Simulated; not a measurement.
# What PBE and r²SCAN cost for FeBr4

The system is a crystal of composition FeBr4. A run at the r²SCAN level (10 atoms, 6×6×6 k mesh) needed 3.1 min, on 1 thread of an Arm Neoverse V2.

Cell: 10 atoms, space group Fd-3m, edges of 8.229 Å, angles of 60°, 39.41 Å³ per atom. Single points with forces, stress and populations, computed with an electronic-structure code. Settings: spin-polarised. Hardware for each run: 1 thread of an Arm Neoverse V2.

| Method | Basis | k mesh | Gap (eV) | Pressure (GPa) | Largest force (eV/Å) | Net moment (μB) | Wall time |
| --- | --- | --- | --- | --- | --- | --- | --- |
| PBE | PAW, 420 eV | 4×4×4 | none | 0.1 | 0.001 | 8.00 | 36 s |
| r²SCAN | PAW, 500 eV | 6×6×6 | none | −0.3 | 0.073 | 8.00 | 3.1 min |

No ratio is drawn from the two times, since the runs differ in settings.

The r²SCAN run was launched with `dft run input.yaml --threads 1 --pin off --max-ram 2560MiB --backend cpu --events-out ev --progress --plain --runs-dir out`.

Times are wall-clock times, each measured once on a host shared with other jobs, which makes it rough. The times of the program are those of a development build of December 2026. With spin, its times can include a search for a lower state. Some runs may not have reached the lowest state. The results hold for the settings shown, and need not be converged.
